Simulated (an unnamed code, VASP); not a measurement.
MgAl2C2: results and run times by method

The system is a crystal of composition MgAl2C2. A run at the G₀W₀@PBE level (5 atoms, 4×4×2 k mesh) finished in 65 s in VASP, with 1 MPI rank on an Intel Xeon 6975P-C (Granite Rapids).

Cell: 5 atoms, space group P-3m1, edges of 3.377, 3.377 and 5.817 Å, angles of 90°, 90° and 120°, 11.49 Å³ per atom. Single points, run with VASP 6.6.1. Settings: no spin polarisation.

Method      Basis                             k mesh  Gap (eV)  Pressure (GPa)  Largest force (eV/Å)  Wall time  Hardware                                                 Notes
PBE         PAW (Al, C, Mg), 520 eV           3×3×3   2.04      2.6             3.076                 7.0 s      1 MPI rank, Intel Xeon Platinum 8488C (Sapphire Rapids)  also forces and stress
r²SCAN      PAW (Al, C, Mg), 660 eV           6×6×4   2.05      −0.2            3.120                 2.0 min    1 MPI rank, Intel Xeon                                   also forces, stress and fields on a grid
HSE06       PAW (Al, C, Mg), 520 eV           6×6×4   2.47      −0.5            3.158                 30 min     1 MPI rank, Intel Xeon Platinum 8488C (Sapphire Rapids)  PRECFOCK = Fast; also forces, stress and bands on a path
PBE0        PAW (Al, C, Mg), 520 eV           6×6×4   3.16      −0.6            3.150                 42 min     1 MPI rank, Intel Xeon Platinum 8488C (Sapphire Rapids)  PRECFOCK = Fast; also forces, stress and bands on a path
G₀W₀@HSE06  PAW (Al_GW, C_GW, Mg_GW), 450 eV  4×4×2   2.65      –               –                     42 min     1 MPI rank, Intel Xeon Platinum 8559C (Emerald Rapids)   119 bands; screening to 90 eV; PRECFOCK = Fast
G₀W₀@LDA    PAW (Al_GW, C_GW, Mg_GW), 450 eV  4×4×2   2.28      –               –                     63 s       1 MPI rank, Intel Xeon 6975P-C (Granite Rapids)          119 bands; screening to 90 eV; PRECFOCK = Fast
G₀W₀@PBE    PAW (Al_GW, C_GW, Mg_GW), 450 eV  4×4×2   2.26      –               –                     65 s       1 MPI rank, Intel Xeon 6975P-C (Granite Rapids)          119 bands; screening to 90 eV; PRECFOCK = Fast

No ratio to PBE is drawn for the higher levels, since the runs differ in hardware or settings. The 2.65 eV of G₀W₀@HSE06 is a quasiparticle gap; its starting point has 2.52 eV. The forces show that the atoms are well away from equilibrium. The times of r²SCAN, HSE06 and PBE0 include a first step with PBE, which took 32 s, 12 s and 17 s. Of the 65 s for G₀W₀@PBE, the GW step itself took 40 s.

The starting cell is the same as above. Relaxations of cell and atoms, run with the unnamed code. Settings: a 9×9×5 k mesh; no spin polarisation. Hardware for each run: 2 threads of an Intel Xeon Platinum 8259CL (Cascade Lake).

Method  Basis        Relaxed volume (Å³/atom)  Gap (eV)
PBE     PAW, 420 eV  11.60                     1.82
r²SCAN  PAW, 500 eV  11.40                     2.23

Each step of the G₀W₀@PBE run was launched with:
    mpirun -np 1 vasp_std > vasp.out

Times are wall-clock times, each measured once on a shared host, where other jobs can slow it. Gaps are read on the k mesh, which can miss the band edges. The 3×3×3 mesh is coarse, and a denser one would cost more. Results belong to these settings; their convergence is not shown here.
